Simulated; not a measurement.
# The cost of calculations on C6H12S

C6H12S has 19 atoms, and is taken here with a charge of +1 and with spin multiplicity 2. A run at the CCSD(T)/def2-TZVPP level (396 basis functions) finished in 3.7 min, on one NVIDIA H100 GPU and 2 threads of an AMD EPYC 7R13 (Zen 3).

Neighbour distances: C–S 1.81 Å, C–C 1.52 to 1.53 Å, C–H 1.09 to 1.10 Å. Single points, computed with an electronic-structure code. Settings: unrestricted. Hardware for each run: one NVIDIA H100 GPU and 2 threads of an AMD EPYC 7R13 (Zen 3).

| Method | Basis | Energy (hartree) | Correlation energy (hartree) | Wall time | Notes |
| --- | --- | --- | --- | --- | --- |
| PBE-D4 | def2-TZVPP (396 functions) | −633.37188 | – | 7.5 s |  |
| r²SCAN-D4 | def2-TZVPP (396 functions) | −633.68891 | – | 8.5 s |  |
| B3LYP-D4 | def2-TZVPP (396 functions) | −633.90582 | – | 4.6 s |  |
| PBE0-D4 | def2-TZVPP (396 functions) | −633.44374 | – | 6.5 s |  |
| ωB97M-V | def2-TZVPP (396 functions) | −633.70018 | – | 10 s |  |
| B2PLYP | def2-TZVPP (396 functions) | −633.49714 | – | 10 s | 11 frozen orbitals |
| MP2 | def2-QZVPP (772 functions) | −632.82492 | −1.24895 | 17 s | 11 frozen orbitals |
| CCSD(T) | def2-TZVPP (396 functions) | −632.85697 | −1.30287 | 3.7 min | 11 frozen orbitals |

No ratio to PBE-D4/def2-TZVPP is drawn for the higher levels, because of different settings or searches for a lower state.

The CCSD(T)/def2-TZVPP run was launched with `dft run in.yaml --threads 2 --pin off --events-out ev --progress --plain --max-ram 32768MiB --backend cuda --devices 0, --max-vram 18GiB`.

Each time is the wall time of a single run on a shared host, where other jobs can slow it. Other jobs may have used the GPU too. The times of the program are those of a development build of December 2026. Unless noted, its times include a search for a lower state from other starts. The results hold for the settings shown, and need not be converged.
